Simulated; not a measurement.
# How long does PBE0 take for B8H13?

B8H13 has 21 atoms, and is taken here as neutral and with spin multiplicity 2. A run at the PBE0-D4/def2-TZVPD level (413 basis functions) needed 28 s, on 4 threads of an Arm Neoverse V2.

Neighbour distances: B–B 1.66 to 1.89 Å, B–H 1.20 to 1.41 Å. Single points, run with an electronic-structure code. Settings: def2-TZVPD (413 functions); unrestricted; no search from other starts. Hardware for each run: 4 threads of an Arm Neoverse V2.

| Method | Energy (hartree) | Wall time | Notes |
| --- | --- | --- | --- |
| PBE-D4 | −206.27749 | 14 s | started from an earlier run |
| PBE0-D4 | −206.33738 | 28 s |  |

No cost ratio is given, since the runs differ in settings.

The PBE0-D4 run was launched with `dft run in.yaml --threads 4 --pin off --events-out ev --progress --plain --max-ram 4787MiB`.

Each time is the wall time of a single run on a host shared with other jobs, which makes it rough. The times of the program are those of a development build of December 2026. Results belong to these settings; their convergence is not shown here.
